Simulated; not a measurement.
# SiH3O2 at 6 levels of theory: results, times and hardware

SiH3O2 has 6 atoms, and is taken here with a charge of −1 and with spin multiplicity 1. A run at the CCSD(T)/def2-TZVPPD level (179 basis functions) finished in 39 s, on 2 threads of an Arm Neoverse V2. Every run below took under a minute.

Neighbour distances: Si–O 1.72 Å, O–H 0.96 to 1.00 Å. No bond of normal length joins SiHO and H2O, which come within 2.51 Å. Single points, run with an electronic-structure code. Settings: def2-TZVPPD (179 functions). Each run used 2 threads of an Arm Neoverse V2.
- PBE-D4: 2.4 s; energy −441.50889 hartree
- r²SCAN-D4: 4.5 s; energy −441.69913 hartree
- B3LYP-D4: 3.3 s; energy −441.84103 hartree
- PBE0-D4: 2.4 s; energy −441.52395 hartree, HOMO–LUMO gap 1.67 eV
- ωB97M-V: 18 s; energy −441.73990 hartree
- CCSD(T) (7 frozen orbitals): 39 s; energy −441.11006 hartree, correlation energy −0.67543 hartree

At the same numerical settings on the same kind of machine, r²SCAN-D4 took about 1.9 times as long as PBE-D4, ωB97M-V about 7.7 times and CCSD(T) about 16 times. The highest filled level lies above zero in at least one run, where the extra charge is then held only by the finite basis.

The CCSD(T) run was launched with `dft run in.yaml --threads 2 --pin off --events-out ev --progress --plain --max-ram 4352MiB`.

Each time is the wall time of a single run on a shared host, where other jobs can slow it. The program was a development build of December 2026, and later builds may differ in speed. Unless noted, its times include a search for a lower state from other starts. The results hold for the settings shown, and need not be converged.
